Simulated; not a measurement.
# SnGeNH5O at 2 levels of theory: results, times and hardware

SnGeNH5O has 9 atoms, and is taken here as neutral and with spin multiplicity 1. A run at the r²SCAN-D4/def2-SVP level (111 basis functions) needed 1.6 s, on 2 threads of an Intel Xeon Platinum 8375C (Ice Lake). Every run below took under ten seconds.

Neighbour distances include: Sn–N 2.05 Å, Ge–O 1.73 Å, Ge–N 1.83 Å, Sn–H 1.83 Å. Single points, run with an electronic-structure code. Each run used 2 threads of an Intel Xeon Platinum 8375C (Ice Lake).

| Method | Basis | Energy (hartree) | HOMO–LUMO gap (eV) | Wall time | Notes |
| --- | --- | --- | --- | --- | --- |
| r²SCAN-D4 | def2-SVP (111 functions) | −2423.94544 | 3.04 | 1.6 s | no search from other starts; core potential |
| HF | STO-3G (60 functions) | −8145.54751 | – | 0.69 s |  |

No ratio is drawn from the two times, since the runs differ in settings.

The r²SCAN-D4/def2-SVP run was launched with `dft run input.yaml --threads 2 --pin off --max-ram 4350MiB --events-out events.jsonl --progress --plain --runs-dir runs`.

Each time is the wall time of a single run on a host shared with other jobs, which makes it rough. The program was a development build of December 2026, and later builds may differ in speed. Unless noted, its times include a search for a lower state from other starts. The results hold for the settings shown, and need not be converged.
